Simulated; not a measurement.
# Timings for CH6AlMgSi: HF and r²SCAN

CH6AlMgSi has 10 atoms, and is taken here as neutral and with spin multiplicity 2. A run at the r²SCAN-D4/def2-SVP level (98 basis functions) finished in 18 s, on 2 threads of an Intel Xeon at 2.5 GHz (Skylake/Cascade Lake). Every run below took under a minute.

Neighbour distances include: Al–Si 2.45 Å, Mg–Al 2.48 Å, Si–C 1.94 Å, Al–H 1.62 to 1.63 Å. No bond of normal length joins CH5AlMgSi and H, which come within 1.97 Å. Single points, run with an electronic-structure code. Settings: unrestricted. Each run used 2 threads of an Intel Xeon at 2.5 GHz (Skylake/Cascade Lake).

| Method | Basis | Energy (hartree) | Wall time | Notes |
| --- | --- | --- | --- | --- |
| r²SCAN-D4 | def2-SVP (98 functions) | −773.19936 | 18 s | no search from other starts |
| HF | STO-3G (38 functions) | −762.37971 | 12 s |  |

No cost ratio is given, since the runs differ in settings. ⟨S²⟩ of the unrestricted determinant reaches 1.15, against 0.75 for a pure spin state. A busy host probably lengthened the run of HF/STO-3G.

The r²SCAN-D4/def2-SVP run was launched with `dft run input.yaml --threads 2 --pin off --max-ram 4350MiB --events-out events.jsonl --progress --plain --runs-dir runs`.

Each time is the wall time of a single run on a shared host, where other jobs can slow it. The times of the program are those of a development build of December 2026. Unless noted, its times include a search for a lower state from other starts. Results belong to these settings; their convergence is not shown here.
